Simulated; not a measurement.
# Timings for NaGa15O24: PBE, HSE06 and more

The system is a supercell of composition NaGa15O24. A run at the HSE06 level (40 atoms, 1×1×1 shifted k mesh) needed 4.2 min, on 8 threads of an Arm Neoverse V1, building on an earlier run. Every run below took under five minutes.

Cell: 40 atoms, edges of 5.399, 10.798 and 10.798 Å, angles of 55.9°, 10.06 Å³ per atom. Single points with forces, run with an electronic-structure code. Settings: a 1×1×1 shifted k mesh; spin-polarised; total moment held. Each one ran with 8 threads of an Arm Neoverse V1.
- PBE (plane waves to 550 eV with PAW (an earlier set)): 17 s; gap 0.11 eV, largest force 0.031 eV/Å, net moment 2.00 μB
- r²SCAN (plane waves to 500 eV with PAW (an earlier set)): 22 s; gap 0.16 eV, largest force 0.386 eV/Å, net moment 2.00 μB
- HSE06 (plane waves to 420 eV with PAW (an earlier set); started from an earlier run; also populations, field gradients and analysis of states): 4.2 min; gap 0.61 eV, largest force 0.806 eV/Å, net moment 2.00 μB

No ratio to PBE is drawn for r²SCAN or HSE06, since the runs differ in settings. At one k point in this cell, the results of HSE06 may be off.

The HSE06 run was launched with `dft run input.yaml --threads 8 --pin off --max-ram 19783MiB --backend cpu --events-out ev --progress --plain --runs-dir out`.

Times are wall-clock times, each measured once on a host shared with other jobs, which makes it rough. The program was a development build of December 2026, and later builds may differ in speed. With spin, its times can include a search for a lower state. Gaps lie between the cell's highest filled and lowest empty level on the k mesh. The 1×1×1 mesh is coarse, and a denser one would cost more. Results belong to these settings; their convergence is not shown here.
